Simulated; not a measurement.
# NaB2GeH3 at 2 levels of theory: results, times and hardware

NaB2GeH3 has 7 atoms, and is taken here as neutral and with spin multiplicity 1. A run at the r²SCAN-D4/def2-SVP level (90 basis functions) took 1.6 s, on 2 threads of an Arm Neoverse V1. Every run below took under ten seconds.

Neighbour distances include: Na–Ge 2.80 Å, B–Ge 1.93 Å, Na–B 2.41 Å, B–B 1.55 Å. Single points, computed with an electronic-structure code. Each run used 2 threads of an Arm Neoverse V1.

| Method | Basis | Energy (hartree) | Wall time | Notes |
| --- | --- | --- | --- | --- |
| r²SCAN-D4 | def2-SVP (90 functions) | −2290.28970 | 1.6 s | no search from other starts |
| HF | STO-3G (40 functions) | −2261.95292 | 0.20 s |  |

No ratio is drawn from the two times, since the runs differ in settings.

The r²SCAN-D4/def2-SVP run was launched with `dft run input.yaml --threads 2 --pin off --max-ram 4350MiB --events-out events.jsonl --progress --plain --runs-dir runs`.

Times are wall-clock times, each measured once on a host shared with other jobs, which makes it rough. The program was a development build of December 2026, and later builds may differ in speed. Unless noted, its times include a search for a lower state from other starts. Results belong to these settings; their convergence is not shown here.
